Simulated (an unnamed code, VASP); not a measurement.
# The cost of calculations on PbAsP3

The system is a crystal of composition PbAsP3. A relaxation of cell and atoms at the r²SCAN+rVV10 level (5 atoms, 8×8×8 k mesh) needed 1.9 min in the unnamed code, on 2 threads of an Arm Neoverse V2.

Starting cell: 5 atoms, space group I4mm, edges of 6.415 Å, angles of 139.2°, 139.2° and 59.1°, 22.32 Å³ per atom. Relaxation of cell and atoms, computed with the unnamed code. Settings: plane waves to 500 eV with PAW; an 8×8×8 k mesh; no spin polarisation. r²SCAN+rVV10 took 1.9 min on 2 threads of an Arm Neoverse V2. Result: relaxed volume 22.68 Å³/atom, no gap.

The cell is the same as at the start above. Single point with forces and stress, run with VASP 6.6.1. Settings: plane waves to 500 eV with PAW (As, P, Pb_d); a 6×6×6 k mesh; no spin polarisation; PBEsol. Result: no gap, pressure 0.1 GPa, largest force 0.033 eV/Å.

The r²SCAN+rVV10 run was launched with `dft run input.yaml --threads 2 --pin off --max-ram 2211MiB --backend cpu --events-out ev --progress --plain --runs-dir out`.

Times are wall-clock times, each measured once on a shared host, where other jobs can slow it. The unnamed code was a development build of December 2026, and later builds may differ in speed. The results hold for the settings shown, and need not be converged.
